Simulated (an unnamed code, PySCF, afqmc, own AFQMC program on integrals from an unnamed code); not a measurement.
# What PBE and CCSDT(Q) cost for TiF3

TiF3 has 4 atoms, and is taken here as neutral and with spin multiplicity 2. A run at the CCSDT(Q)/def2-SVP level (73 basis functions) took 2.1 min in the unnamed code, on one NVIDIA H100 GPU and 2 threads of an AMD EPYC 7R13 (Zen 3).

Neighbour distances: Ti–F 1.77 Å. Single points, computed with the unnamed code. Settings: def2-SVP (73 functions).

| Method | Energy (hartree) | Correlation energy (hartree) | Wall time | Hardware | Notes |
| --- | --- | --- | --- | --- | --- |
| PBE | −1148.35899 | – | 11 s | 1 thread, AMD EPYC 7R13 (Zen 3) | unrestricted |
| revPBE | −1148.65768 | – | 12 s | 1 thread, AMD EPYC 7R13 (Zen 3) | unrestricted |
| r²SCAN | −1148.70938 | – | 8.0 s | 1 thread, AMD EPYC 7R13 (Zen 3) | unrestricted |
| HF | −1146.59992 | – | 5.5 s | 1 thread, AMD EPYC 7R13 (Zen 3) | unrestricted |
| B3LYP | −1148.86691 | – | 3.9 s | 1 thread, AMD EPYC 7R13 (Zen 3) | unrestricted |
| PBE0 | −1148.36367 | – | 4.2 s | 1 thread, AMD EPYC 7R13 (Zen 3) | unrestricted |
| ωB97M-V | −1148.71515 | – | 18 s | 1 thread, AMD EPYC 7R13 (Zen 3) | unrestricted |
| B2PLYP | −1148.38153 | – | 7.0 s | 1 thread, AMD EPYC 7R13 (Zen 3) | 12 frozen orbitals; unrestricted |
| RPA@PBE | −1147.49765 | −1.00783 | 15 s | 1 thread, AMD EPYC 7R13 (Zen 3) | 12 frozen orbitals; unrestricted |
| SC-NEVPT2(9,9) | −1147.23053 | – | 33 s | 1 × NVIDIA H100 + 2 threads, AMD EPYC 7R13 (Zen 3) | frozen core; restricted open-shell |
| CCSD(T) | −1147.26559 | −0.66567 | 53 s | 1 thread, AMD EPYC 7R13 (Zen 3) | 12 frozen orbitals; unrestricted |
| CCSDT(Q) | −1147.26902 | −0.66910 | 2.1 min | 1 × NVIDIA H100 + 2 threads, AMD EPYC 7R13 (Zen 3) | 12 frozen orbitals; unrestricted |

No ratio to PBE is drawn for the higher levels, because of different hardware or settings or searches for a lower state. CCSDT(Q) lies 3.43 millihartree below CCSD(T).

Another geometry was used too. Neighbour distances: Ti–F 1.75 Å. Single point, run with afqmc (an in-house AFQMC program). Settings: def2-TZVP (138 functions); unrestricted; 25 correlated electrons; integrals made beforehand. AFQMC/CISD (phaseless, with the CISD trial state; statistical error 0.39 millihartree) result: energy −1147.97915 hartree.

Neighbour distances: Ti–F 1.77 Å. Single points, computed with PySCF 2.14.0. Settings: def2-TZVPP (157 functions); unrestricted; density fitting. Each one ran with 2 threads of an Intel Xeon 6975P-C (Granite Rapids).

| Method | Energy (hartree) | Correlation energy (hartree) | Notes |
| --- | --- | --- | --- |
| PBE-D4 | −1148.85630 | – |  |
| r²SCAN-D4 | −1149.20342 | – |  |
| PBE0-D4 | −1148.85911 | – |  |
| B2PLYP | −1149.02870 | – | 8 frozen orbitals |
| MP2 | −1148.21828 | −1.11430 | 8 frozen orbitals |
| CCSD(T) | −1148.27057 | −1.16659 | 8 frozen orbitals |

MP2 gives 96 % of the correlation energy of CCSD(T).

Neighbour distances at the start: Ti–F 1.88 to 1.91 Å. Geometry optimisation, run with the unnamed code. Settings: def2-SVP (73 functions); unrestricted. PBE0 took 14 s on one NVIDIA H100 GPU and 1 thread of an AMD EPYC 7R13 (Zen 3). Result: energy −1148.36407 hartree, dipole 0.01 D.

The CCSDT(Q)/def2-SVP run was launched with `dft run in.yaml --threads 2 --pin off --events-out ev --progress --plain --max-ram 24576MiB --backend cuda --devices 0, --max-vram 18GiB`.

Times are wall-clock times, each measured once on a host shared with other jobs, which makes it rough. Other jobs may have used the GPU too. The unnamed code was a development build of December 2026, and later builds may differ in speed. Unless noted, its times include a search for a lower state from other starts. Results belong to these settings; their convergence is not shown here.
